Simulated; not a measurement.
# How long does r²SCAN take for C3H6BeLi?

C3H6BeLi has 11 atoms, and is taken here as neutral and with spin multiplicity 2. A run at the r²SCAN-D4/def2-SVP level (90 basis functions) needed 3.3 s, on 2 threads of an Arm Neoverse V1. Every run below took under ten seconds.

Neighbour distances include: C–C 1.35 to 1.44 Å, Be–C 1.81 Å, Li–C 2.34 to 2.55 Å, Li–Be 2.17 Å. Single points, computed with an electronic-structure code. Settings: unrestricted. Each one ran with 2 threads of an Arm Neoverse V1.

| Method | Basis | Energy (hartree) | Wall time | Notes |
| --- | --- | --- | --- | --- |
| r²SCAN-D4 | def2-SVP (90 functions) | −139.91797 | 3.3 s | no search from other starts |
| HF | STO-3G (31 functions) | −137.39158 | 0.28 s |  |

No ratio is drawn from the two times, since the runs differ in settings.

The r²SCAN-D4/def2-SVP run was launched with `dft run input.yaml --threads 2 --pin off --max-ram 4350MiB --events-out events.jsonl --progress --plain --runs-dir runs`.

Times are wall-clock times, each measured once on a host shared with other jobs, which makes it rough. The program was a development build of December 2026, and later builds may differ in speed. Unless noted, its times include a search for a lower state from other starts. The results hold for the settings shown, and need not be converged.
